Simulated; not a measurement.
Timings for CH6OSiSn: r²SCAN, CCSD(T) and more

CH6OSiSn has 10 atoms, and is taken here as neutral and with spin multiplicity 1. A run at the CCSD(T)/def2-SVP level (102 basis functions) finished in 8.7 s, on 2 threads of an Arm Neoverse V2. Every run below took under ten seconds.

Neighbour distances include: Sn–Si 2.67 Å, Sn–C 2.24 Å, Si–O 1.70 Å, Si–H 1.52 Å. Single points, run with an electronic-structure code. Settings: core potential. Hardware for each run: 2 threads of an Arm Neoverse V2.

Method   Basis                       Energy (hartree)  Correlation energy (hartree)  HOMO–LUMO gap (eV)  Dipole (D)  Wall time  Notes
PBE0     def2-TZVPD (230 functions)  −620.56444        –                             3.22                0.59        9.3 s      also forces
MP2      def2-TZVPP (238 functions)  −619.44676        −0.85692                      –                   –           6.0 s      11 frozen orbitals
CCSD(T)  def2-SVP (102 functions)    −618.92702        −0.59327                      –                   –           8.7 s      11 frozen orbitals

No ratio to PBE0/def2-TZVPD is drawn for MP2/def2-TZVPP or CCSD(T)/def2-SVP, since the runs differ in settings.

Another geometry was used too. Neighbour distances include: Sn–Si 2.61 Å, Sn–C 2.25 Å, Si–O 1.65 Å, Si–H 1.48 Å. Single point, run with an electronic-structure code. Settings: def2-SVP (102 functions); no search from other starts; core potential. r²SCAN-D4 took 1.9 s on 2 threads of an Arm Neoverse V2. Result: energy −620.54118 hartree.

The CCSD(T)/def2-SVP run was launched with:
    dft run input.yaml --threads 2 --pin off --max-ram 4350MiB --events-out events.jsonl --progress --plain --runs-dir runs

Each time is the wall time of a single run on a shared host, where other jobs can slow it. The times of the program are those of a development build of December 2026. Unless noted, its times include a search for a lower state from other starts. The results hold for the settings shown, and need not be converged.
